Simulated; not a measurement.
# MgCd3Se4: results and run times by method

The system is a crystal of composition MgCd3Se4. A run at the r²SCAN level (8 atoms, 6×6×4 k mesh) needed 79 s, on 4 threads of an Arm Neoverse V2, building on an earlier run. Every run below took under five minutes.

Cell: 8 atoms, space group P-4m2, edges of 4.354, 4.354 and 12.238 Å, angles of 90°, 29.00 Å³ per atom. Single points, run with an electronic-structure code. Settings: no spin polarisation. Hardware for each run: 4 threads of an Arm Neoverse V2.

| Method | Basis | k mesh | Gap (eV) | Pressure (GPa) | Largest force (eV/Å) | Wall time | Notes |
| --- | --- | --- | --- | --- | --- | --- | --- |
| LDA | PAW, 420 eV | 6×6×4 | 0.66 | −4.0 | 0.194 | 1.8 min | also forces, stress, bands on a path, DOS, Bader charges, populations and fields on a grid |
| PBE | PAW, 420 eV | 4×4×2 | 0.91 | 0.1 | 0.008 | 4.3 s | also forces and stress |
| r²SCAN | PAW, 500 eV | 6×6×4 | 1.41 | – | – | 79 s | started from an earlier run; also bands on a path |

No ratio to PBE is drawn for r²SCAN, since the runs differ in settings.

The r²SCAN run was launched with `dft run input.yaml --threads 4 --pin off --max-ram 8192MiB --backend cpu --events-out ev --progress --plain --runs-dir out`.

Times are wall-clock times, each measured once on a host shared with other jobs, which makes it rough. The times of the program are those of a development build of December 2026. Gaps are read on the k mesh, which can miss the band edges. Results belong to these settings; their convergence is not shown here.
